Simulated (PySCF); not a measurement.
# What BLYP and PBE0 cost for C6H8O2S

C6H8O2S (SMILES CS(=O)(=O)C1=CCC=C1) has 17 atoms, and is taken here as neutral and with spin multiplicity 1. An NMR calculation at the PBE0/pcSseg-1 level (200 basis functions) needed 75 s in PySCF, on 1 thread of an Arm Neoverse N1. Every run below took under five minutes.

Neighbour distances: S–O 1.44 Å, C–S 1.78 to 1.82 Å, C–C 1.34 to 1.49 Å, C–H 1.07 to 1.09 Å. NMR calculations, run with PySCF 2.14.0 (with in-house routines). Settings: density fitting. Each run used 1 thread of an Arm Neoverse N1.

| Method | Basis | Mean C shielding (ppm) | Mean H shielding (ppm) | HOMO–LUMO gap (eV) | Wall time | Notes |
| --- | --- | --- | --- | --- | --- | --- |
| BLYP | 6-311G** (218 functions) | 70.0 | 28.02 | 3.77 | 87 s |  |
| PBE0 | pcSseg-1 (200 functions) | 72.9 | 27.29 | 5.77 | 75 s | also field gradients and fields on a grid |

No cost ratio is given, since the runs differ in settings.

Times are wall-clock times, each measured once on a shared host, where other jobs can slow it. Results belong to these settings; their convergence is not shown here.
